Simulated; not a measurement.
# MgS2 at 5 levels of theory: results, times and hardware

MgS2 has 3 atoms, and is taken here as neutral and with spin multiplicity 1. A run at the PBE0-D4/def2-TZVP level (106 basis functions) finished in 1.2 s, on 4 threads of an Intel Xeon Platinum 8259CL (Cascade Lake), building on an earlier run. Every run below took under ten seconds.

Neighbour distances: S–S 1.99 Å, Mg–S 2.38 Å. Single points, computed with an electronic-structure code. Settings: def2-TZVP (106 functions); no search from other starts; started from an earlier run. Each one ran with 4 threads of an Intel Xeon Platinum 8259CL (Cascade Lake).
- LDA: 0.40 s; energy −992.79933 hartree
- PBE-D4 (also forces): 0.65 s; energy −996.01918 hartree, dipole 5.29 D
- r²SCAN-D4: 1.4 s; energy −996.38590 hartree
- HF: 0.75 s; energy −994.64035 hartree, HOMO–LUMO gap 5.20 eV
- PBE0-D4: 1.2 s; energy −996.08292 hartree, HOMO–LUMO gap 1.33 eV

No ratio to PBE-D4 is drawn for r²SCAN-D4 or PBE0-D4, since the runs differ in settings.

The PBE0-D4 run was launched with `dft run in.yaml --threads 4 --pin off --events-out ev --progress --plain --max-ram 3916MiB`.

Each time is the wall time of a single run on a host shared with other jobs, which makes it rough. The times of the program are those of a development build of December 2026. The results hold for the settings shown, and need not be converged.
